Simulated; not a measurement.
# What PBEsol and HSE06 cost for Si46C48As

The system is a supercell of composition Si46C48As with a charge of −1 per cell. A run at the HSE06 level (95 atoms, 1×1×1 shifted k mesh) needed 28 s, on one NVIDIA H100 GPU and 4 threads of an AMD EPYC 7R13 (Zen 3). Every run below took under a minute.

Cell: 95 atoms, edges of 9.234, 10.663 and 10.076 Å, angles of 90°, 10.44 Å³ per atom. Single point with forces, populations and analysis of states, computed with an electronic-structure code. Settings: plane waves to 420 eV with PAW; a 1×1×1 shifted k mesh; no spin polarisation; symmetry off. HSE06 took 28 s on one NVIDIA H100 GPU and 4 threads of an AMD EPYC 7R13 (Zen 3). Result: largest force 0.212 eV/Å.

At one k point in this cell, the results of HSE06 may be off.

Starting cell: 95 atoms, edges of 9.234, 10.663 and 10.076 Å, angles of 90°, 10.44 Å³ per atom. Its atoms' positions may differ from those above. Relaxation of the atoms, run with an electronic-structure code. Further output: populations. Settings: plane waves to 420 eV with PAW; a 1×1×1 shifted k mesh; no spin polarisation; symmetry off. PBEsol took 7.3 s on one NVIDIA H100 GPU and 4 threads of an AMD EPYC 7R13 (Zen 3). Result: gap 0.04 eV.

The HSE06 run was launched with `dft run in.yaml --threads 4 --pin off --max-ram 42750MiB --runs-dir r --events-out ev --progress --plain --backend cuda --devices 0, --max-vram 37GiB`.

Times are wall-clock times, each measured once on a host shared with other jobs, which makes it rough. Other jobs may have used the GPU too. The times of the program are those of a development build of December 2026. Gaps lie between the cell's highest filled and lowest empty level on the k mesh. The results hold for the settings shown, and need not be converged.
